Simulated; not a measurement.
# What HF and r²SCAN cost for CH2B2ClF2

CH2B2ClF2 (SMILES FB(F)C[B]Cl) has 8 atoms, and is taken here as neutral and with spin multiplicity 2. A run at the r²SCAN-D4/def2-SVP level (98 basis functions) finished in 2.2 s, on 2 threads of an Intel Xeon Platinum 8488C (Sapphire Rapids). Every run below took under ten seconds.

Neighbour distances: B–Cl 1.67 Å, B–F 1.32 Å, B–C 1.57 to 1.59 Å, C–H 1.09 Å. Single points, run with an electronic-structure code. Settings: unrestricted. Each run used 2 threads of an Intel Xeon Platinum 8488C (Sapphire Rapids).
- r²SCAN-D4 (def2-SVP, 98 functions; no search from other starts): 2.2 s; energy −748.46990 hartree
- HF (STO-3G, 36 functions): 0.28 s; energy −738.07372 hartree

No cost ratio is given, since the runs differ in settings.

The r²SCAN-D4/def2-SVP run was launched with `dft run input.yaml --threads 2 --pin off --max-ram 4350MiB --events-out events.jsonl --progress --plain --runs-dir runs`.

Times are wall-clock times, each measured once on a shared host, where other jobs can slow it. The times of the program are those of a development build of December 2026. Unless noted, its times include a search for a lower state from other starts. The results hold for the settings shown, and need not be converged.
